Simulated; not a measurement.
Timings for C2H6AlNOSi: PBE, CCSD(T) and more

C2H6AlNOSi has 12 atoms, and is taken here as neutral and with spin multiplicity 1. A run at the CCSD(T)/def2-TZVPP level (292 basis functions) took 5.4 min, on 4 threads of an Arm Neoverse V1. Every run below took under ten minutes.

Neighbour distances include: Si–N 1.78 Å, Si–C 1.84 to 2.19 Å, Al–C 1.87 Å, C–O 1.33 Å. Single points, computed with an electronic-structure code. Each one ran with 4 threads of an Arm Neoverse V1.

Method     Basis                       Energy (hartree)  Correlation energy (hartree)  HOMO–LUMO gap (eV)  Dipole (D)  Wall time  Notes
PBE-D4     def2-TZVPP (292 functions)  −741.28450        –                             3.38                1.94        3.6 s      also forces
r²SCAN-D4  def2-TZVPP (292 functions)  −741.64628        –                             3.85                1.89        7.5 s      also forces
B3LYP-D4   def2-TZVPP (292 functions)  −741.87103        –                             4.73                1.74        7.5 s      also forces
PBE0-D4    def2-TZVPP (292 functions)  −741.34385        –                             5.14                –           4.6 s
ωB97X-V    def2-TZVPP (292 functions)  −741.65769        –                             9.16                –           12 s
B2PLYP     def2-TZVPP (292 functions)  −741.40864        –                             –                   –           9.0 s      14 frozen orbitals
MP2        def2-QZVPP (548 functions)  −740.52933        −1.02004                      –                   –           42 s       14 frozen orbitals
CCSD(T)    def2-TZVPP (292 functions)  −740.51576        −1.03216                      –                   –           5.4 min    14 frozen orbitals

With matching settings and hardware, r²SCAN-D4/def2-TZVPP took about 2.1 times as long as PBE-D4/def2-TZVPP, and B3LYP-D4/def2-TZVPP about 2.1 times. No ratio to PBE-D4/def2-TZVPP is drawn for the other higher levels, since the runs differ in settings.

The CCSD(T)/def2-TZVPP run was launched with:
    dft run in.yaml --threads 4 --pin off --events-out ev --progress --plain --max-ram 10444MiB

Each time is the wall time of a single run on a host shared with other jobs, which makes it rough. The program was a development build of December 2026, and later builds may differ in speed. Unless noted, its times include a search for a lower state from other starts. The results hold for the settings shown, and need not be converged.
